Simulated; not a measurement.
# Timings for BSiNH4F: r²SCAN, CCSD(T) and more

BSiNH4F (SMILES BN[SiH]F) has 8 atoms, and is taken here as neutral and with spin multiplicity 2. A run at the CCSD(T)/def2-SVP level (80 basis functions) finished in 17 s, on 1 thread of an Arm Neoverse V1. Every run below took under a minute.

Neighbour distances include: Si–F 1.65 Å, Si–N 1.77 Å, B–N 1.41 Å, Si–H 1.51 Å. Single points, run with an electronic-structure code. Settings: unrestricted. Each one ran with 1 thread of an Arm Neoverse V1.
- MP2 (def2-TZVPP, 191 functions; 8 frozen orbitals): 8.1 s; energy −470.66598 hartree, correlation energy −0.66127 hartree
- CCSD(T) (def2-SVP, 80 functions; 8 frozen orbitals): 17 s; energy −470.23843 hartree, correlation energy −0.56599 hartree

No cost ratio is given, since the runs differ in settings.

Another geometry was used too. Neighbour distances include: Si–F 1.62 Å, Si–N 1.74 Å, B–N 1.40 Å, Si–H 1.45 Å. Single point, computed with an electronic-structure code. Settings: def2-SVP (80 functions); unrestricted; no search from other starts. r²SCAN-D4 took 3.9 s on 1 thread of an Arm Neoverse V1. Result: energy −471.04305 hartree.

The CCSD(T)/def2-SVP run was launched with `dft run input.yaml --threads 1 --pin off --max-ram 2610MiB --events-out events.jsonl --progress --plain --runs-dir runs`.

Times are wall-clock times, each measured once on a host shared with other jobs, which makes it rough. The times of the program are those of a development build of December 2026. Unless noted, its times include a search for a lower state from other starts. The results hold for the settings shown, and need not be converged.
